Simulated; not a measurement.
# The cost of calculations on Ga33Sb32

The system is a supercell of composition Ga33Sb32 with a charge of +1 per cell. A run at the HSE06 level (65 atoms, 1×1×1 shifted k mesh) needed 1.9 min, on one NVIDIA H100 GPU and 4 threads of an AMD EPYC 7R13 (Zen 3).

Cell: 65 atoms, edges of 12.227 Å, angles of 90°, 28.12 Å³ per atom. Single point with forces, populations and analysis of states, computed with an electronic-structure code. Settings: plane waves to 420 eV with PAW; a 1×1×1 shifted k mesh; no spin polarisation; symmetry off. HSE06 took 1.9 min on one NVIDIA H100 GPU and 4 threads of an AMD EPYC 7R13 (Zen 3). Result: largest force 0.085 eV/Å.

At one k point in this cell, the results of HSE06 may be off.

Starting cell: 65 atoms, edges of 12.227 Å, angles of 90°, 28.12 Å³ per atom. Its atoms' positions may differ from those above. Relaxation of the atoms, computed with an electronic-structure code. Further output: populations. Settings: plane waves to 420 eV with PAW; a 1×1×1 shifted k mesh; no spin polarisation; symmetry off. PBEsol took 50 s on one NVIDIA H100 GPU and 4 threads of an AMD EPYC 7R13 (Zen 3). Result: gap 0.69 eV.

The HSE06 run was launched with `dft run in.yaml --threads 4 --pin off --max-ram 61750MiB --runs-dir r --events-out ev --progress --plain --backend cuda --devices 0, --max-vram 37GiB`.

Times are wall-clock times, each measured once on a shared host, where other jobs can slow it. Other jobs may have used the GPU too. The times of the program are those of a development build of December 2026. Gaps lie between the cell's highest filled and lowest empty level on the k mesh. Results belong to these settings; their convergence is not shown here.
